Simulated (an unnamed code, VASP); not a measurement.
# What r²SCAN cost for TlAsS2

The system is a crystal of composition TlAsS2. A run at the r²SCAN level (4 atoms, 5×5×5 k mesh) finished in 7.8 s in the unnamed code, on 1 thread of an Intel Xeon Platinum 8488C (Sapphire Rapids).

Cell: 4 atoms, space group R-3m, edges of 3.970, 3.970 and 7.416 Å, angles of 105.5°, 105.5° and 60°, 24.07 Å³ per atom. Single point with forces and stress, run with the unnamed code. Settings: plane waves to 500 eV with PAW; a 5×5×5 k mesh; no spin polarisation. r²SCAN took 7.8 s on 1 thread of an Intel Xeon Platinum 8488C (Sapphire Rapids). Result: gap 0.02 eV, pressure −4.0 GPa, largest force 0.981 eV/Å.

The forces show that the atoms are well away from equilibrium.

Another cell: 4 atoms, space group R-3m, edges of 7.347 Å, angles of 30.6°, 22.80 Å³ per atom. Single point with forces and stress, run with VASP 6.6.1. Settings: plane waves to 520 eV with PAW (As, S, Tl_d); a 6×6×6 k mesh; no spin polarisation. PBEsol result: no gap, pressure −4.2 GPa, largest force 1.533 eV/Å.

The forces show that the atoms are well away from equilibrium.

The r²SCAN run was launched with `dft run input.yaml --threads 1 --pin off --max-ram 2560MiB --backend cpu --events-out ev --progress --plain --runs-dir out`.

Each time is the wall time of a single run on a host shared with other jobs, which makes it rough. The unnamed code was a development build of December 2026, and later builds may differ in speed. Gaps are read on the k mesh, which can miss the band edges. The results hold for the settings shown, and need not be converged.
